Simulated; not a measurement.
# Timings for BSiNH5OCl: PBE, CCSD(T) and more

BSiNH5OCl (SMILES NBO[SiH2]Cl) has 10 atoms, and is taken here as neutral and with spin multiplicity 1. A run at the CCSD(T)/def2-TZVPP level (247 basis functions) needed 2.3 min, on 4 threads of an Arm Neoverse V1. Every run below took under five minutes.

Neighbour distances include: Si–Cl 2.05 Å, Si–O 1.63 Å, B–O 1.38 Å, B–N 1.39 Å. Single points, run with an electronic-structure code. Hardware for each run: 4 threads of an Arm Neoverse V1.

| Method | Basis | Energy (hartree) | Correlation energy (hartree) | HOMO–LUMO gap (eV) | Dipole (D) | Wall time | Notes |
| --- | --- | --- | --- | --- | --- | --- | --- |
| PBE-D4 | def2-TZVPP (247 functions) | −907.27848 | – | 6.59 | 2.31 | 2.5 s | also forces |
| r²SCAN-D4 | def2-TZVPP (247 functions) | −907.66870 | – | 7.29 | 2.33 | 5.0 s | also forces |
| PBE0-D4 | def2-TZVPP (247 functions) | −907.35748 | – | 8.90 | – | 3.1 s |  |
| ωB97M-V | def2-TZVPP (247 functions) | −907.70816 | – | 12.85 | 2.27 | 12 s | also forces |
| ωB97X-V | def2-TZVPP (247 functions) | −907.64570 | – | 13.34 | – | 7.5 s |  |
| B2PLYP | def2-TZVPP (247 functions) | −907.44355 | – | – | – | 5.5 s | 13 frozen orbitals |
| MP2 | def2-QZVPP (461 functions) | −906.59211 | −0.92354 | – | – | 19 s | 13 frozen orbitals |
| CCSD(T) | def2-TZVPP (247 functions) | −906.57143 | −0.93296 | – | – | 2.3 min | 13 frozen orbitals |

At the same numerical settings on the same kind of machine, r²SCAN-D4/def2-TZVPP took about 2.0 times as long as PBE-D4/def2-TZVPP, and ωB97M-V/def2-TZVPP about 4.7 times. No ratio to PBE-D4/def2-TZVPP is drawn for the other higher levels, since the runs differ in settings.

The CCSD(T)/def2-TZVPP run was launched with `dft run in.yaml --threads 4 --pin off --events-out ev --progress --plain --max-ram 10444MiB`.

Times are wall-clock times, each measured once on a shared host, where other jobs can slow it. The times of the program are those of a development build of December 2026. Unless noted, its times include a search for a lower state from other starts. The results hold for the settings shown, and need not be converged.
